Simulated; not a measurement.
# C2H4N at 12 levels of theory: results, times and hardware

C2H4N has 7 atoms, and is taken here as neutral and with spin multiplicity 2. A run at the CCSD(T)/def2-TZVPP level (149 basis functions) needed 21 s, on 2 threads of an Arm Neoverse V2. Every run below took under a minute.

Neighbour distances: C–N 1.15 Å, C–C 1.42 Å, C–H 1.09 to 1.31 Å. No bond of normal length joins C2H3N and H, which come within 0.95 Å. The geometry comes from a search for a transition state. Single points, computed with an electronic-structure code. Settings: unrestricted. Each one ran with 2 threads of an Arm Neoverse V2.

| Method | Basis | Energy (hartree) | Correlation energy (hartree) | Wall time | Notes |
| --- | --- | --- | --- | --- | --- |
| BLYP-D4 | def2-TZVPP (149 functions) | −133.26140 | – | 1.6 s |  |
| PBE-D4 | def2-TZVPP (149 functions) | −133.13008 | – | 1.6 s |  |
| B97M-V | def2-TZVPP (149 functions) | −133.28650 | – | 7.0 s |  |
| r²SCAN-D4 | def2-TZVPP (149 functions) | −133.21836 | – | 3.7 s |  |
| HF | STO-3G (19 functions) | −130.70607 | – | 0.10 s |  |
| B3LYP-D4 | def2-TZVPP (149 functions) | −133.30794 | – | 2.0 s |  |
| PBE0-D4 | def2-TZVPP (149 functions) | −133.13196 | – | 1.9 s |  |
| ωB97M-V | def2-TZVPP (149 functions) | −133.22758 | – | 6.5 s |  |
| B2PLYP | def2-TZVPP (149 functions) | −133.18013 | – | 3.1 s | 3 frozen orbitals |
| MP2 | def2-QZVPP (291 functions) | −132.99737 | −0.54959 | 13 s | 3 frozen orbitals |
| RPA@PBE | def2-TZVPP (149 functions) | −133.26687 | −0.86126 | 3.2 s | 3 frozen orbitals |
| CCSD(T) | def2-TZVPP (149 functions) | −133.00977 | −0.56776 | 21 s | 3 frozen orbitals |

No ratio to PBE-D4/def2-TZVPP is drawn for the higher levels, because of different settings or searches for a lower state. ⟨S²⟩ of the unrestricted determinant reaches 0.97, against 0.75 for a pure spin state.

The CCSD(T)/def2-TZVPP run was launched with `dft run in.yaml --threads 2 --pin off --events-out ev --progress --plain --max-ram 4352MiB`.

Each time is the wall time of a single run on a shared host, where other jobs can slow it. The times of the program are those of a development build of December 2026. Unless noted, its times include a search for a lower state from other starts. Results belong to these settings; their convergence is not shown here.
